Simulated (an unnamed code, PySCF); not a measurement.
# C2H5Cl3Sn at 13 levels of theory: results, times and hardware

C2H5Cl3Sn (SMILES C[CH2][Sn]([Cl])([Cl])[Cl]) has 11 atoms, and is taken here as neutral and with spin multiplicity 1. A run at the CCSD(T)/def2-SVP level (133 basis functions) needed 15 s in the unnamed code, on 4 threads of an Intel Xeon Platinum 8259CL (Cascade Lake).

Neighbour distances: Sn–Cl 2.31 Å, Sn–C 2.13 Å, C–C 1.52 Å, C–H 1.09 Å. Single points, run with the unnamed code. Settings: core potential. Hardware for each run: 4 threads of an Intel Xeon Platinum 8259CL (Cascade Lake).

| Method | Basis | Energy (hartree) | Correlation energy (hartree) | HOMO–LUMO gap (eV) | Dipole (D) | Wall time | Notes |
| --- | --- | --- | --- | --- | --- | --- | --- |
| LDA | def2-TZVPP (308 functions) | −1668.79532 | – | 4.46 | – | 2.3 s |  |
| revPBE-D4 | def2-TZVPP (308 functions) | −1674.14033 | – | 4.67 | – | 5.5 s |  |
| B97M-V | def2-TZVPP (308 functions) | −1673.99763 | – | 5.28 | – | 17 s |  |
| r²SCAN-D4 | def2-TZVPP (308 functions) | −1674.29343 | – | 5.12 | 3.87 | 8.5 s | also forces |
| HSE06-D4 | def2-TZVPP (308 functions) | −1673.78278 | – | 6.00 | – | 8.0 s |  |
| PBE0-D4 | def2-TZVPP (308 functions) | −1673.81281 | – | 6.76 | – | 8.0 s |  |
| r²SCANh-D4 | def2-TZVPP (308 functions) | −1674.27538 | – | 5.90 | – | 14 s |  |
| PBE-QIDH | def2-TZVPP (308 functions) | −1673.34899 | – | – | – | 12 s | 21 frozen orbitals |
| MP2 | def2-TZVPP (308 functions) | −1671.95510 | −1.23272 | – | – | 9.0 s | 21 frozen orbitals |
| RPA@PBE | def2-TZVPP (308 functions) | −1672.59866 | −1.95396 | – | – | 10 s | 21 frozen orbitals |
| CCSD(T) | def2-SVP (133 functions) | −1671.02396 | −0.87454 | – | – | 15 s | 21 frozen orbitals |

With matching settings and hardware, PBE-QIDH/def2-TZVPP took about 5.3 times as long as LDA/def2-TZVPP, MP2/def2-TZVPP about 4.0 times and RPA@PBE/def2-TZVPP about 4.4 times. No ratio to LDA/def2-TZVPP is drawn for r²SCAN-D4/def2-TZVPP or CCSD(T)/def2-SVP, since the runs differ in settings.

Neighbour distances: Sn–Cl 2.31 Å, Sn–C 2.13 Å, C–C 1.52 Å, C–H 1.09 Å. Single points, run with PySCF 2.14.0. Settings: density fitting; core potential. Each one ran with 2 threads of an Intel Xeon Platinum 8259CL (Cascade Lake).

| Method | Basis | Energy (hartree) | Correlation energy (hartree) | HOMO–LUMO gap (eV) | Dipole (D) | Notes |
| --- | --- | --- | --- | --- | --- | --- |
| PBE-D4 | def2-TZVPP (308 functions) | −1673.67786 | – | 4.62 | 3.76 |  |
| r²SCAN-D4 | def2-TZVPP (308 functions) | −1674.29368 | – | 5.12 | 3.88 |  |
| PBE0-D4 | def2-TZVPP (308 functions) | −1673.81287 | – | 6.76 | 3.82 |  |
| B2PLYP | def2-TZVPP (308 functions) | −1673.67172 | – | – | – | 21 frozen orbitals |
| MP2 | def2-TZVPP (308 functions) | −1671.95480 | −1.23257 | – | – | 21 frozen orbitals |
| CCSD(T) | def2-SVP (133 functions) | −1671.02486 | −0.87558 | – | – | 21 frozen orbitals |

The CCSD(T)/def2-SVP (unnamed code) run was launched with `dft run in.yaml --threads 4 --pin off --events-out ev --progress --plain --max-ram 11315MiB`.

Each time is the wall time of a single run on a host shared with other jobs, which makes it rough. The unnamed code was a development build of December 2026, and later builds may differ in speed. Unless noted, its times include a search for a lower state from other starts. The results hold for the settings shown, and need not be converged.
